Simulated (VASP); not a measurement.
# The cost of calculations on BaC2N2O2

The system is a periodic cell of composition BaC2N2O2. A run at the r²SCAN level (28 atoms, 4×4×3 k mesh) needed 9.5 min in VASP, on one NVIDIA H100 GPU and 4 MPI ranks on an AMD EPYC 7R13 (Zen 3). Every run below took under ten minutes.

Cell: 28 atoms, space group P-1, edges of 7.074, 7.088 and 9.068 Å, angles of 82.1°, 75.3° and 60.7°, 13.70 Å³ per atom. Single points with forces, stress and field gradients, computed with VASP 6.6.1. Settings: a 4×4×3 k mesh; no spin polarisation. Each run used one NVIDIA H100 GPU and 4 MPI ranks on an AMD EPYC 7R13 (Zen 3).

| Method | Basis | Gap (eV) | Pressure (GPa) | Largest force (eV/Å) | Wall time |
| --- | --- | --- | --- | --- | --- |
| PBE | PAW (Ba_sv, C, N, O), 520 eV | 4.38 | 3.0 | 0.339 | 6.3 min |
| r²SCAN | PAW (Ba_sv, C, N, O), 580 eV | 4.79 | 0.1 | 0.491 | 9.5 min |

No ratio is drawn from the two times, since the runs differ in settings. The time of r²SCAN includes a first step with PBE, which took 4.6 min. A busy host probably lengthened the runs of PBE and r²SCAN.

Each step of the r²SCAN run was launched with `mpirun -np 4 vasp_std > vasp.out`.

Times are wall-clock times, each measured once on a shared host, where other jobs can slow it. Other jobs may have used the GPU too. Gaps are read on the k mesh, which can miss the band edges. Results belong to these settings; their convergence is not shown here.
